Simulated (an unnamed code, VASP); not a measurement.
The cost of calculations on Mg3BiSb

The system is a crystal of composition Mg3BiSb. A relaxation of cell and atoms at the r²SCAN+rVV10 level (5 atoms, 4×4×4 k mesh) needed 18 s in the unnamed code, on 2 threads of an Arm Neoverse V2.

Starting cell: 5 atoms, space group Pm-3m, edges of 5.276 Å, angles of 90°, 29.38 Å³ per atom. Relaxation of cell and atoms, computed with the unnamed code. Further output: fields on a grid. Settings: plane waves to 500 eV with PAW; a 4×4×4 k mesh; no spin polarisation. r²SCAN+rVV10 took 18 s on 2 threads of an Arm Neoverse V2. Result: relaxed volume 29.27 Å³/atom, no gap.

The cell is the same as at the start above. Single point, computed with VASP 6.6.1. Settings: plane waves to 600 eV with PAW (Bi_d, Mg, Sb); a 4×4×4 k mesh; no spin polarisation; PBEsol. Result: gap 0.04 eV, pressure 0.1 GPa.

The r²SCAN+rVV10 run was launched with:
    dft run input.yaml --threads 2 --pin off --max-ram 2211MiB --backend cpu --events-out ev --progress --plain --runs-dir out

Times are wall-clock times, each measured once on a host shared with other jobs, which makes it rough. The times of the unnamed code are those of a development build of December 2026. Gaps are read on the k mesh, which can miss the band edges. The results hold for the settings shown, and need not be converged.
